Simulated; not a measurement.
# How long does r²SCAN take for ScTi3Al8?

The system is a crystal of composition ScTi3Al8. A relaxation of cell and atoms at the r²SCAN level (12 atoms, 6×6×6 k mesh) took 4.4 min, on 2 threads of a virtual AMD Turin (Zen 5). Every run below took under five minutes.

Starting cell: 12 atoms, space group Cm, edges of 5.657, 5.657 and 6.417 Å, angles of 102.5°, 102.5° and 90.9°, 16.27 Å³ per atom. Relaxation of cell and atoms, run with an electronic-structure code. Settings: plane waves to 500 eV with PAW; a 6×6×6 k mesh; no spin polarisation. r²SCAN took 4.4 min on 2 threads of a virtual AMD Turin (Zen 5). Result: relaxed volume 16.27 Å³/atom, no gap.

Starting cell: 12 atoms, space group Cm, edges of 5.632, 5.632 and 6.401 Å, angles of 102.5°, 102.5° and 90.9°, 16.09 Å³ per atom. Relaxation of cell and atoms, computed with an electronic-structure code. Settings: plane waves to 420 eV with PAW; a 6×6×6 k mesh; no spin polarisation. PBEsol took 41 s on 2 threads of an AMD EPYC 9R45 (Zen 5). Result: relaxed volume 16.07 Å³/atom, no gap.

The r²SCAN run was launched with `dft run input.yaml --threads 2 --pin off --max-ram 5120MiB --backend cpu --events-out ev --progress --plain --runs-dir out`.

Each time is the wall time of a single run on a host shared with other jobs, which makes it rough. The program was a development build of December 2026, and later builds may differ in speed. The results hold for the settings shown, and need not be converged.
